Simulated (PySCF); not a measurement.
# The cost of calculations on BPH4Cl

BPH4Cl (SMILES [PH3+]BCl) has 7 atoms, and is taken here with a charge of +1 and with spin multiplicity 1. A run at the B3LYP-D3(BJ)/def2-TZVP level (129 basis functions) needed 5.0 s in PySCF, on 1 thread of an Intel Xeon at 2.5 GHz. Every run below took under ten seconds.

Neighbour distances: B–Cl 1.65 Å, B–P 1.94 Å, P–H 1.37 Å, B–H 1.17 Å. NMR calculation, computed with PySCF 2.14.0 (with in-house routines). Settings: pcSseg-1 (85 functions); density fitting. PBE0 took 7.8 s on 1 thread of an Intel Xeon at 2.5 GHz. Result: mean H shielding 25.80 ppm, HOMO–LUMO gap 6.20 eV.

The geometry is the same as above. Single point, computed with PySCF 2.14.0 (with in-house routines). Settings: def2-TZVP (129 functions); density fitting; continuum solvent, cyclohexane. B3LYP-D3(BJ) took 5.0 s on 1 thread of an Intel Xeon at 2.5 GHz. Result: energy −828.67730 hartree, HOMO–LUMO gap 5.78 eV.

Times are wall-clock times, each measured once on a host shared with other jobs, which makes it rough. The results hold for the settings shown, and need not be converged.
